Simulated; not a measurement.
# The cost of calculations on GaH4F

GaH4F has 6 atoms, and is taken here as neutral and with spin multiplicity 1. A geometry optimisation at the B3LYP-D4/def2-SVP level (66 basis functions) finished in 23 s, on 1 thread of an Arm Neoverse V1.

Neighbour distances at the start: Ga–H 1.57 to 1.58 Å, F–H 0.93 Å. No bond of normal length joins GaH3 and HF, which come within 1.86 Å. Geometry optimisation, computed with an electronic-structure code. Settings: def2-SVP (66 functions). B3LYP-D4 took 23 s on 1 thread of an Arm Neoverse V1. Result: energy −2026.80192 hartree, dipole 2.27 D.

Neighbour distances at the start: Ga–H 1.55 to 1.56 Å, F–H 0.91 Å. No bond of normal length joins GaH3 and HF, which come within 1.92 Å. Geometry optimisation, computed with an electronic-structure code. Settings: def2-SVP (66 functions). r²SCAN-D4 took 9.6 s on 2 threads of an Intel Xeon 6975P-C (Granite Rapids). Result: energy −2026.69074 hartree, dipole 2.36 D.

The B3LYP-D4 run was launched with `dft run input.yaml --threads 1 --pin off --max-ram 2048MiB --backend cpu --events-out ev --progress --plain --runs-dir out`.

Times are wall-clock times, each measured once on a host shared with other jobs, which makes it rough. The times of the program are those of a development build of December 2026. Unless noted, its times include a search for a lower state from other starts. Results belong to these settings; their convergence is not shown here.
